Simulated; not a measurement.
# Ca33O31 at 2 levels of theory: results, times and hardware

The system is a supercell of composition Ca33O31 with a charge of +2 per cell. A run at the HSE06 level (64 atoms, 1×1×1 shifted k mesh) took 12 s, on one NVIDIA GB200 GPU and 8 threads of an Arm Neoverse V2. Every run below took under a minute.

Cell: 64 atoms, edges of 9.535 Å, angles of 90°, 13.55 Å³ per atom. Single point with forces, populations and analysis of states, run with an electronic-structure code. Settings: plane waves to 420 eV with PAW; a 1×1×1 shifted k mesh; no spin polarisation; symmetry off. HSE06 took 12 s on one NVIDIA GB200 GPU and 8 threads of an Arm Neoverse V2. Result: gap 2.46 eV, largest force 0.068 eV/Å.

Starting cell: 64 atoms, edges of 9.535 Å, angles of 90°, 13.55 Å³ per atom. Its atoms' positions may differ from those above. Relaxation of the atoms, computed with an electronic-structure code. Further output: populations. Settings: plane waves to 420 eV with PAW; a 1×1×1 shifted k mesh; no spin polarisation; symmetry off. PBEsol took 10 s on one NVIDIA GB200 GPU and 8 threads of an Arm Neoverse V2. Result: gap 1.35 eV.

The HSE06 run was launched with `dft run in.yaml --threads 8 --pin off --max-ram 118750MiB --runs-dir r --events-out ev --progress --plain --backend cuda --devices 0, --max-vram 170GiB`.

Times are wall-clock times, each measured once on a shared host, where other jobs can slow it. Other jobs may have used the GPU too. The program was a development build of December 2026, and later builds may differ in speed. Gaps lie between the cell's highest filled and lowest empty level on the k mesh. The results hold for the settings shown, and need not be converged.
